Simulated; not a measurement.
# The cost of calculations on C2H8O2SeSi

C2H8O2SeSi (SMILES C[Se]C[SiH](O)O) has 14 atoms, and is taken here as neutral and with spin multiplicity 1. A run at the CCSD(T)/def2-SVP level (146 basis functions) finished in 38 s, on 4 threads of an Arm Neoverse V1. Every run below took under a minute.

Neighbour distances include: C–Se 1.95 to 1.97 Å, Si–O 1.67 Å, Si–C 1.88 Å, Si–H 1.49 Å. Single points, run with an electronic-structure code. Each run used 4 threads of an Arm Neoverse V1.
- MP2 (def2-TZVPP, 326 functions; 18 frozen orbitals): 9.9 s; energy −2920.35190 hartree, correlation energy −1.23493 hartree
- CCSD(T) (def2-SVP, 146 functions; 18 frozen orbitals): 38 s; energy −2919.49639 hartree, correlation energy −1.07279 hartree

No cost ratio is given, since the runs differ in settings.

Another geometry was used too. Neighbour distances include: C–Se 1.95 to 1.96 Å, Si–O 1.62 to 1.63 Å, Si–C 1.90 Å, Si–H 1.46 Å. Single point, run with an electronic-structure code. Settings: def2-SVP (146 functions); no search from other starts. r²SCAN-D4 took 2.2 s on 4 threads of an Arm Neoverse V1. Result: energy −2921.89431 hartree.

The CCSD(T)/def2-SVP run was launched with `dft run input.yaml --threads 4 --pin off --max-ram 7830MiB --events-out events.jsonl --progress --plain --runs-dir runs`.

Times are wall-clock times, each measured once on a host shared with other jobs, which makes it rough. The program was a development build of December 2026, and later builds may differ in speed. Unless noted, its times include a search for a lower state from other starts. Results belong to these settings; their convergence is not shown here.
